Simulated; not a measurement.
# What PBE and PBE0 cost for C12H36Si5

C12H36Si5 has 53 atoms, and is taken here with a charge of −1 and with spin multiplicity 2. A run at the PBE0-D4/def2-TZVP level (773 basis functions) took 25 s, on one NVIDIA H100 GPU and 2 threads of an AMD EPYC 7R13 (Zen 3).

Neighbour distances: Si–Si 2.36 Å, Si–C 1.90 to 1.91 Å, C–H 1.11 Å. Single points, run with an electronic-structure code. Settings: def2-TZVP (773 functions); unrestricted; no search from other starts; density fitting. Hardware for each run: one NVIDIA H100 GPU and 2 threads of an AMD EPYC 7R13 (Zen 3).
- PBE-D4 (started from an earlier run): 17 s; energy −1925.37729 hartree
- PBE0-D4: 25 s; energy −1925.60771 hartree

No cost ratio is given, since the runs differ in settings. The highest filled level lies above zero in at least one run, where the extra charge is then held only by the finite basis.

The PBE0-D4 run was launched with `dft run in.yaml --threads 2 --pin off --events-out ev --progress --plain --max-ram 32768MiB --backend cuda --devices 0, --max-vram 18GiB`.

Times are wall-clock times, each measured once on a host shared with other jobs, which makes it rough. Other jobs may have used the GPU too. The times of the program are those of a development build of December 2026. The results hold for the settings shown, and need not be converged.
